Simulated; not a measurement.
# What PBE and HSE06 cost for CdGeAs2

The system is a crystal of composition CdGeAs2. A run at the HSE06 level (8 atoms, 4×2×4 k mesh) needed 1.8 min, on one NVIDIA H100 GPU and 2 threads of an AMD EPYC 7R13 (Zen 3). Every run below took under five minutes.

Cell: 8 atoms, space group Pmn2_1, edges of 4.163, 8.371 and 5.900 Å, angles of 90°, 25.70 Å³ per atom. Single points with forces, stress and bands on a path, computed with an electronic-structure code. Settings: no spin polarisation.

| Method | Basis | k mesh | Gap (eV) | Pressure (GPa) | Largest force (eV/Å) | Wall time | Hardware |
| --- | --- | --- | --- | --- | --- | --- | --- |
| PBE | PAW, 420 eV | 6×4×4 | none | 2.1 | 0.208 | 49 s | 2 threads, AMD EPYC 7R13 (Zen 3) |
| r²SCAN | PAW, 500 eV | 6×4×4 | none | 0.0 | 0.004 | 41 s | 2 threads, AMD EPYC 7R13 (Zen 3) |
| HSE06 | PAW, 420 eV | 4×2×4 | none | 0.3 | 0.087 | 1.8 min | 1 × NVIDIA H100 + 2 threads, AMD EPYC 7R13 (Zen 3) |

No ratio to PBE is drawn for r²SCAN or HSE06, since the runs differ in hardware or settings.

Starting cell: 8 atoms, space group Pmn2_1, edges of 4.153, 8.305 and 5.868 Å, angles of 90°, 25.30 Å³ per atom. Relaxation of cell and atoms, run with an electronic-structure code. Further output: fields on a grid. Settings: plane waves to 500 eV with PAW; a 6×4×4 k mesh; no spin polarisation. r²SCAN+rVV10 took 2.9 min on 2 threads of an AMD EPYC 7R13 (Zen 3). Result: relaxed volume 25.33 Å³/atom, no gap.

The r²SCAN+rVV10 run was launched with `dft run input.yaml --threads 2 --pin off --max-ram 29491MiB --backend cpu --events-out ev --progress --plain --runs-dir out`.

Times are wall-clock times, each measured once on a host shared with other jobs, which makes it rough. Other jobs may have used the GPU too. The program was a development build of December 2026, and later builds may differ in speed. The results hold for the settings shown, and need not be converged.
